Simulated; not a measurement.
# The cost of calculations on C20H12ClN4Sc

C20H12ClN4Sc has 38 atoms, and is taken here as neutral and with spin multiplicity 3, which need not be its ground state. A run at the PBE0-D4/def2-TZVP level (898 basis functions) finished in 17 s, on one NVIDIA H100 GPU and 2 threads of an AMD EPYC 7R13 (Zen 3). Every run below took under a minute.

Neighbour distances include: Sc–Cl 2.30 Å, Sc–N 2.18 Å, C–N 1.38 Å, C–C 1.38 to 1.45 Å. Single points, computed with an electronic-structure code. Settings: def2-TZVP (898 functions); unrestricted; no search from other starts; density fitting. Each run used one NVIDIA H100 GPU and 2 threads of an AMD EPYC 7R13 (Zen 3).

| Method | Energy (hartree) | Wall time | Notes |
| --- | --- | --- | --- |
| PBE-D4 | −2208.29505 | 14 s | started from an earlier run |
| PBE0-D4 | −2208.39358 | 17 s |  |

No cost ratio is given, since the runs differ in settings.

The PBE0-D4 run was launched with `dft run in.yaml --threads 2 --pin off --events-out ev --progress --plain --max-ram 22528MiB --backend cuda --devices 0, --max-vram 18GiB`.

Times are wall-clock times, each measured once on a host shared with other jobs, which makes it rough. Other jobs may have used the GPU too. The program was a development build of December 2026, and later builds may differ in speed. The results hold for the settings shown, and need not be converged.
